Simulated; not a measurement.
What PBE and CCSD(T) cost for C2H9PSi

C2H9PSi has 13 atoms, and is taken here with a charge of +1 and with spin multiplicity 2. A run at the CCSD(T)/def2-TZVP level (190 basis functions) took 6.3 min, on 4 threads of an Intel Xeon at 2.7 GHz, building on an earlier run. Every run below took under ten minutes.

Neighbour distances: Si–P 2.27 Å, C–P 1.88 Å, Si–H 1.51 Å, C–H 1.11 Å. Single points, computed with an electronic-structure code. Settings: def2-TZVP (190 functions); unrestricted; no search from other starts; started from an earlier run. Hardware for each run: 4 threads of an Intel Xeon at 2.7 GHz.

Method     Energy (hartree)  Correlation energy (hartree)  Wall time  Notes
PBE-D4     −711.78757        –                             3.1 s
r²SCAN-D4  −712.10623        –                             5.5 s
PBE0-D4    −711.86155        –                             5.5 s
CCSD(T)    −711.09092        −0.67600                      6.3 min    12 frozen orbitals

No ratio to PBE-D4 is drawn for r²SCAN-D4, PBE0-D4 or CCSD(T), because of different settings or a start from an earlier run.

The CCSD(T) run was launched with:
    dft run in.yaml --threads 4 --pin off --events-out ev --progress --plain --max-ram 3916MiB

Each time is the wall time of a single run on a shared host, where other jobs can slow it. The program was a development build of December 2026, and later builds may differ in speed. The results hold for the settings shown, and need not be converged.
